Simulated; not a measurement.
# What HF and r²SCAN cost for C3H9LiSi

C3H9LiSi has 14 atoms, and is taken here as neutral and with spin multiplicity 1. A run at the r²SCAN-D4/def2-SVP level (114 basis functions) needed 6.0 s, on 2 threads of an Intel Xeon at 2.5 GHz (Skylake/Cascade Lake). Every run below took under ten seconds.

Neighbour distances include: Si–C 1.91 to 1.92 Å, Li–Si 2.53 Å, C–C 1.52 Å, Li–C 2.28 Å. Single points, run with an electronic-structure code. Hardware for each run: 2 threads of an Intel Xeon at 2.5 GHz (Skylake/Cascade Lake).

| Method | Basis | Energy (hartree) | Wall time | Notes |
| --- | --- | --- | --- | --- |
| r²SCAN-D4 | def2-SVP (114 functions) | −416.34495 | 6.0 s | no search from other starts |
| HF | STO-3G (38 functions) | −410.35449 | 0.60 s |  |

No ratio is drawn from the two times, since the runs differ in settings.

The r²SCAN-D4/def2-SVP run was launched with `dft run input.yaml --threads 2 --pin off --max-ram 4350MiB --events-out events.jsonl --progress --plain --runs-dir runs`.

Times are wall-clock times, each measured once on a host shared with other jobs, which makes it rough. The program was a development build of December 2026, and later builds may differ in speed. Unless noted, its times include a search for a lower state from other starts. The results hold for the settings shown, and need not be converged.
